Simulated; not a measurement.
What PBE and CCSD(T) cost for AlH2O

AlH2O has 4 atoms, and is taken here with a charge of −1 and with spin multiplicity 1. A run at the CCSD(T)/def2-TZVPPD level (122 basis functions) took 4.5 s, on 2 threads of an Arm Neoverse V1.

Neighbour distances: Al–O 1.79 Å, Al–H 1.70 Å, O–H 0.96 Å. Single points, run with an electronic-structure code. Settings: def2-TZVPPD (122 functions). Each run used 2 threads of an Arm Neoverse V1.

Method     Energy (hartree)  Correlation energy (hartree)  HOMO–LUMO gap (eV)  Wall time  Notes
PBE-D4     −318.72099        –                             –                   0.91 s
r²SCAN-D4  −318.86855        –                             –                   2.0 s
B3LYP-D4   −318.96954        –                             –                   1.3 s
PBE0-D4    −318.73912        –                             3.31                1.1 s
ωB97M-V    −318.89358        –                             –                   4.2 s
CCSD(T)    −318.37386        −0.37075                      –                   4.5 s      6 frozen orbitals

At the same numerical settings on the same kind of machine, ωB97M-V took about 2.1 times as long as r²SCAN-D4, and CCSD(T) about 2.2 times. The highest filled level lies above zero in at least one run, where the extra charge is then held only by the finite basis.

The CCSD(T) run was launched with:
    dft run in.yaml --threads 2 --pin off --events-out ev --progress --plain --max-ram 4352MiB

Times are wall-clock times, each measured once on a shared host, where other jobs can slow it. The times of the program are those of a development build of December 2026. Unless noted, its times include a search for a lower state from other starts. The results hold for the settings shown, and need not be converged.
